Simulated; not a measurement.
In2Te3: results and run times by method

In2Te3 has 5 atoms, and is taken here as neutral and with spin multiplicity 5, which need not be its ground state. A run at the CCSD(T)/def2-SVP level (130 basis functions) needed 3.9 min, on 4 threads of an Arm Neoverse V2, building on an earlier run. Every run below took under five minutes.

Neighbour distances: In–Te 2.98 Å. Single points, run with an electronic-structure code. Settings: unrestricted; no search from other starts; core potential; started from an earlier run. Each run used 4 threads of an Arm Neoverse V2.

Method     Basis                      Energy (hartree)  Correlation energy (hartree)  Wall time  Notes
PBE-D4     def2-TZVP (250 functions)  −1184.51495       –                             9.5 s
r²SCAN-D4  def2-TZVP (250 functions)  −1184.96680       –                             23 s
LC-ωPBE    def2-TZVP (250 functions)  −1184.59141       –                             39 s
PBE0-D4    def2-TZVP (250 functions)  −1184.54773       –                             28 s
PBE-QIDH   def2-TZVP (250 functions)  −1183.62685       –                             48 s       20 frozen orbitals
MP2        def2-TZVP (250 functions)  −1181.48597       −1.91925                      44 s       20 frozen orbitals
CCSD(T)    def2-SVP (130 functions)   −1180.08221       −0.55169                      3.9 min    20 frozen orbitals

No ratio to PBE-D4/def2-TZVP is drawn for the higher levels, because of different settings or a start from an earlier run.

The CCSD(T)/def2-SVP run was launched with:
    dft run in.yaml --threads 4 --pin off --events-out ev --progress --plain --max-ram 4787MiB

Each time is the wall time of a single run on a host shared with other jobs, which makes it rough. The program was a development build of December 2026, and later builds may differ in speed. The results hold for the settings shown, and need not be converged.
